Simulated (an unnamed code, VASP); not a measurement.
# Timings for TmCuTe2: PBE and r²SCAN

The system is a crystal of composition TmCuTe2. A run at the r²SCAN+U level (8 atoms, 5×5×2 k mesh) needed 66 s in the unnamed code, on 8 threads of an Arm Neoverse N1.

Cell: 8 atoms, space group P3m1, edges of 4.331, 4.331 and 13.681 Å, angles of 90°, 90° and 120°, 27.78 Å³ per atom. Single point with forces, stress and populations, computed with the unnamed code. Settings: plane waves to 500 eV with PAW; a 5×5×2 k mesh; spin-polarised. r²SCAN+U (U = 1 eV on Tm) took 66 s on 8 threads of an Arm Neoverse N1. Result: no gap, pressure 0.2 GPa.

Another cell: 4 atoms, space group P3m1, edges of 4.331, 4.331 and 6.840 Å, angles of 90°, 90° and 120°, 27.78 Å³ per atom. Single point with forces, stress, populations and fields on a grid, computed with VASP 6.6.1. Settings: plane waves to 520 eV with PAW (Cu, Te, Tm); a 7×7×4 k mesh; spin-polarised; PBE. Result: no gap, pressure 1.6 GPa, largest force 0.397 eV/Å, net moment 1.53 μB.

The r²SCAN+U run was launched with `dft run input.yaml --threads 8 --pin off --max-ram 12288MiB --backend cpu --events-out ev --progress --plain --runs-dir out`.

Each time is the wall time of a single run on a host shared with other jobs, which makes it rough. The times of the unnamed code are those of a development build of December 2026. Some runs may not have reached the lowest state. Results belong to these settings; their convergence is not shown here.
